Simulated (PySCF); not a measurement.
C5H11N: results and run times by method

C5H11N has 17 atoms, and is taken here as neutral and with spin multiplicity 1. A run at the ωB97X-D3(BJ)/ma-def2-SVP level (163 basis functions) took 19 s in PySCF, on 1 thread of an Intel Xeon at 2.7 GHz. Every run below took under a minute.

Neighbour distances: C–N 1.43 to 1.45 Å, C–C 1.51 to 1.54 Å, C–H 1.10 to 1.11 Å. Single points, computed with PySCF 2.14.0 (with in-house routines). Settings: density fitting. Each run used 1 thread of an Intel Xeon at 2.7 GHz.

Method         Basis                        Energy (hartree)  HOMO–LUMO gap (eV)  Dipole (D)  Wall time
r²SCAN-D3(BJ)  def2-SVP (139 functions)     −251.50760        5.40                0.23        33 s
ωB97X-D3(BJ)   ma-def2-SVP (163 functions)  −251.81401        9.37                0.19        19 s

No cost ratio is given, since the runs differ in settings.

Each time is the wall time of a single run on a host shared with other jobs, which makes it rough. The results hold for the settings shown, and need not be converged.
